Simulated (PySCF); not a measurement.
# C8H9 at 2 levels of theory: results, times and hardware

C8H9 (SMILES C[CH+]c1ccccc1) has 17 atoms, and is taken here with a charge of +1 and with spin multiplicity 1. An NMR calculation at the PBE0/pcSseg-1 level (181 basis functions) finished in 26 s in PySCF, on 1 thread of an Arm Neoverse V1. Every run below took under a minute.

Neighbour distances: C–C 1.37 to 1.45 Å, C–H 1.08 to 1.10 Å. NMR calculations, run with PySCF 2.14.0 (with in-house routines). Settings: density fitting. Hardware for each run: 1 thread of an Arm Neoverse V1.
- LDA (6-31G*, 130 functions): 20 s; mean C shielding 57.6 ppm, mean H shielding 24.75 ppm, HOMO–LUMO gap 2.38 eV
- PBE0 (pcSseg-1, 181 functions; also field gradients and a triplet excitation): 26 s; mean C shielding 40.0 ppm, mean H shielding 24.38 ppm, HOMO–LUMO gap 4.13 eV

No cost ratio is given, since the runs differ in settings.

Times are wall-clock times, each measured once on a shared host, where other jobs can slow it. Results belong to these settings; their convergence is not shown here.
